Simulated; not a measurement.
# Timings for GeSiH2OCl: PBE, MP2 and more

GeSiH2OCl has 6 atoms, and is taken here as neutral and with spin multiplicity 2. A run at the MP2/def2-SVP level (92 basis functions) needed 5.1 s, on 1 thread of an Intel Xeon Platinum 8259CL (Cascade Lake).

Neighbour distances include: Ge–Si 2.37 Å, Ge–O 1.87 Å, Si–Cl 2.09 Å, Si–O 1.67 Å. Single points, computed with an electronic-structure code. Settings: def2-SVP (92 functions); unrestricted. Each run used 1 thread of an Intel Xeon Platinum 8259CL (Cascade Lake).
- PBE: 4.5 s; energy −2901.85977 hartree
- HF: 4.2 s; energy −2899.28094 hartree
- B3LYP: 7.5 s; energy −2902.65990 hartree
- ωB97M-V: 27 s; energy −2902.40772 hartree
- MP2 (20 frozen orbitals): 5.1 s; energy −2899.89812 hartree, correlation energy −0.61717 hartree

No ratio to PBE is drawn for B3LYP, ωB97M-V or MP2, because of searches for a lower state.

The MP2 run was launched with `dft run in.yaml --threads 1 --pin off --max-ram 3480MiB --events-out events.jsonl --progress --plain --runs-dir runs`.

Times are wall-clock times, each measured once on a host shared with other jobs, which makes it rough. The times of the program are those of a development build of December 2026. Unless noted, its times include a search for a lower state from other starts. The results hold for the settings shown, and need not be converged.
